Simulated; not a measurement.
# C5H9O2: results and run times by method

C5H9O2 (SMILES C[C+]1OCC(C)O1) has 16 atoms, and is taken here with a charge of +1 and with spin multiplicity 1. A run at the CCSD(T)/def2-SVP level (143 basis functions) needed 26 s, on 4 threads of an Arm Neoverse V2. Every run below took under a minute.

Neighbour distances: C–O 1.28 to 1.50 Å, C–C 1.47 to 1.54 Å, C–H 1.10 to 1.11 Å. Single points, computed with an electronic-structure code. Hardware for each run: 4 threads of an Arm Neoverse V2.

| Method | Basis | Energy (hartree) | Correlation energy (hartree) | Wall time | Notes |
| --- | --- | --- | --- | --- | --- |
| MP2 | def2-TZVPP (343 functions) | −345.49334 | −1.27250 | 6.6 s | 7 frozen orbitals |
| CCSD(T) | def2-SVP (143 functions) | −344.94893 | −1.12782 | 26 s | 7 frozen orbitals |

No ratio is drawn from the two times, since the runs differ in settings.

Another geometry was used too. Neighbour distances: C–O 1.27 to 1.46 Å, C–C 1.46 to 1.55 Å, C–H 1.09 Å. Single point, computed with an electronic-structure code. Settings: def2-SVP (143 functions); no search from other starts. r²SCAN-D4 took 1.6 s on 4 threads of an Arm Neoverse V2. Result: energy −345.69475 hartree.

The CCSD(T)/def2-SVP run was launched with `dft run input.yaml --threads 4 --pin off --max-ram 7830MiB --events-out events.jsonl --progress --plain --runs-dir runs`.

Each time is the wall time of a single run on a host shared with other jobs, which makes it rough. The times of the program are those of a development build of December 2026. Unless noted, its times include a search for a lower state from other starts. The results hold for the settings shown, and need not be converged.
